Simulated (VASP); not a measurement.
# The cost of calculations on HfW3Te3

The system is a crystal of composition HfW3Te3. A run at the r²SCAN level (7 atoms, 6×6×4 k mesh) took 21 min in VASP, with 1 MPI rank on an AMD EPYC (Zen 4).

Cell: 7 atoms, space group P3m1, edges of 5.505, 5.505 and 8.994 Å, angles of 90°, 90° and 120°, 33.71 Å³ per atom. Single points with forces and stress, computed with VASP 6.6.1. Settings: a 6×6×4 k mesh; no spin polarisation.

| Method | Basis | Gap (eV) | Pressure (GPa) | Largest force (eV/Å) | Wall time | Hardware | Notes |
| --- | --- | --- | --- | --- | --- | --- | --- |
| PBE | PAW (Hf_pv, Te, W_sv), 500 eV | none | 0.0 | 0.041 | 4.0 min | 1 MPI rank, AMD EPYC (Zen 5) | also fields on a grid |
| r²SCAN | PAW (Hf_pv, Te, W_sv), 550 eV | none | −1.4 | 0.310 | 21 min | 1 MPI rank, AMD EPYC (Zen 4) |  |

No ratio is drawn from the two times, since the runs differ in hardware and settings. The time of r²SCAN includes a first step with PBE, which took 5.6 min.

Each step of the r²SCAN run was launched with `mpirun -np 1 vasp_std > vasp.out`.

Times are wall-clock times, each measured once on a host shared with other jobs, which makes it rough. Results belong to these settings; their convergence is not shown here.
